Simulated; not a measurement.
# How long does HSE06 take for C6H18GeN2?

C6H18GeN2 has 27 atoms, and is taken here with a charge of +1 and with spin multiplicity 2. A run at the HSE06-D3(BJ)/def2-TZVPD level (512 basis functions) took 54 s, on one NVIDIA H100 GPU and 4 threads of an AMD EPYC 7R13 (Zen 3). Every run below took under a minute.

Neighbour distances: Ge–N 1.84 Å, Ge–C 1.95 Å, C–N 1.44 Å, C–H 1.09 to 1.10 Å. Single point with forces, computed with an electronic-structure code. Settings: def2-TZVPD (512 functions); unrestricted. HSE06-D3(BJ) took 54 s on one NVIDIA H100 GPU and 4 threads of an AMD EPYC 7R13 (Zen 3). Result: energy −2425.16600 hartree.

Another geometry was used too. Neighbour distances: Ge–N 1.63 to 2.20 Å, Ge–C 1.85 to 2.00 Å, C–N 1.32 to 1.70 Å, C–H 0.86 to 1.28 Å. No bond of normal length joins C6H15GeN2, H, H and H, which come within 1.37 Å. The geometry need not be a minimum. Single point with forces, run with an electronic-structure code. Settings: ANO-RCC-VTZP (535 functions); unrestricted; scalar-relativistic. ωB97 took 41 s on one NVIDIA H100 GPU and 4 threads of an AMD EPYC 7R13 (Zen 3). Result: energy −2447.43152 hartree.

The HSE06-D3(BJ)/def2-TZVPD run was launched with `dft run in.yaml --threads 4 --pin off --events-out ev --progress --plain --max-ram 46080MiB --backend cuda --devices 0, --max-vram 37GiB`.

Each time is the wall time of a single run on a host shared with other jobs, which makes it rough. Other jobs may have used the GPU too. The program was a development build of December 2026, and later builds may differ in speed. Unless noted, its times include a search for a lower state from other starts. Results belong to these settings; their convergence is not shown here.
